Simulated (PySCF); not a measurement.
# How long does B3LYP take for C11H10N2O2?

C11H10N2O2 (SMILES O=c1c2ccccc2nc2n1CCC2O) has 25 atoms, and is taken here as neutral and with spin multiplicity 1. An NMR calculation at the B3LYP/pcSseg-1 level (305 basis functions) finished in 1.8 min in PySCF, on 1 thread of an Intel Xeon Platinum 8375C (Ice Lake).

Neighbour distances include: C–O 1.21 to 1.40 Å, C–N 1.28 to 1.45 Å, C–C 1.38 to 1.54 Å, O–H 0.97 Å. NMR calculations, computed with PySCF 2.14.0 (with in-house routines). Settings: pcSseg-1 (305 functions); density fitting. Hardware for each run: 1 thread of an Intel Xeon Platinum 8375C (Ice Lake).
- PBE: 2.9 min; mean C shielding 65.5 ppm, mean H shielding 26.31 ppm, HOMO–LUMO gap 3.72 eV
- B3LYP: 1.8 min; mean C shielding 62.5 ppm, mean H shielding 26.51 ppm, HOMO–LUMO gap 5.14 eV
- PBE0 (also fields on a grid): 2.2 min; mean C shielding 68.5 ppm, mean H shielding 26.33 ppm, HOMO–LUMO gap 5.51 eV

On like hardware and at like settings, B3LYP took about 0.62 times as long as PBE. A ratio under one can come from fewer iterations or a quieter host. No ratio to PBE is drawn for PBE0, since the runs differ in settings.

Each time is the wall time of a single run on a shared host, where other jobs can slow it. The results hold for the settings shown, and need not be converged.
